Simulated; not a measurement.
# The cost of calculations on Ga3N4

Ga3N4 has 7 atoms, and is taken here with a charge of −1 and with spin multiplicity 3, which need not be its ground state. A run at the PBE0-D4/def2-TZVPD level (310 basis functions) took 41 s, on 4 threads of an Arm Neoverse V1.

Neighbour distances: Ga–N 2.13 Å, N–N 1.33 Å. Single points, run with an electronic-structure code. Settings: def2-TZVPD (310 functions); unrestricted; no search from other starts. Each run used 4 threads of an Arm Neoverse V1.
- PBE-D4 (started from an earlier run): 32 s; energy −5992.54859 hartree
- r²SCAN-D4 (started from an earlier run): 35 s; energy −5993.48051 hartree
- PBE0-D4: 41 s; energy −5992.61635 hartree

No ratio to PBE-D4 is drawn for r²SCAN-D4 or PBE0-D4, because of different settings or a start from an earlier run. The highest filled level lies above zero in at least one run, where the extra charge is then held only by the finite basis.

The PBE0-D4 run was launched with `dft run in.yaml --threads 4 --pin off --events-out ev --progress --plain --max-ram 4787MiB`.

Times are wall-clock times, each measured once on a shared host, where other jobs can slow it. The times of the program are those of a development build of December 2026. The results hold for the settings shown, and need not be converged.
